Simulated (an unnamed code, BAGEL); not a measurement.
# What HF and PBE0 cost for CH3AlBr

CH3AlBr (SMILES [CH3][Al][Br]) has 6 atoms, and is taken here as neutral and with spin multiplicity 4, which need not be its ground state. A run at the PBE0/def2-TZVPD level (164 basis functions) finished in 42 s in the unnamed code, on 1 thread of an Arm Neoverse V1.

Neighbour distances: Al–Br 2.29 Å, Al–C 1.97 Å, C–H 1.10 Å. Single point, computed with the unnamed code. Settings: def2-TZVPD (164 functions); unrestricted. PBE0 took 42 s on 1 thread of an Arm Neoverse V1. Result: energy −2855.90360 hartree.

Another geometry was used too. Neighbour distances: Al–Br 2.29 Å, Al–C 1.96 Å, C–H 1.09 Å. Single point, computed with BAGEL 1.2.2. Settings: cc-pVDZ (74 functions); restricted open-shell; density fitting with qzvpp-jkfit. HF took 5.4 s on 1 thread of an Arm Neoverse V1. Result: energy −2853.76571 hartree, dipole 1.99 D.

The PBE0/def2-TZVPD run was launched with `dft run input.yaml --threads 1 --pin off --max-ram 2610MiB --events-out events.jsonl --progress --plain --runs-dir runs`.

Each time is the wall time of a single run on a shared host, where other jobs can slow it. The unnamed code was a development build of December 2026, and later builds may differ in speed. Unless noted, its times include a search for a lower state from other starts. Results belong to these settings; their convergence is not shown here.
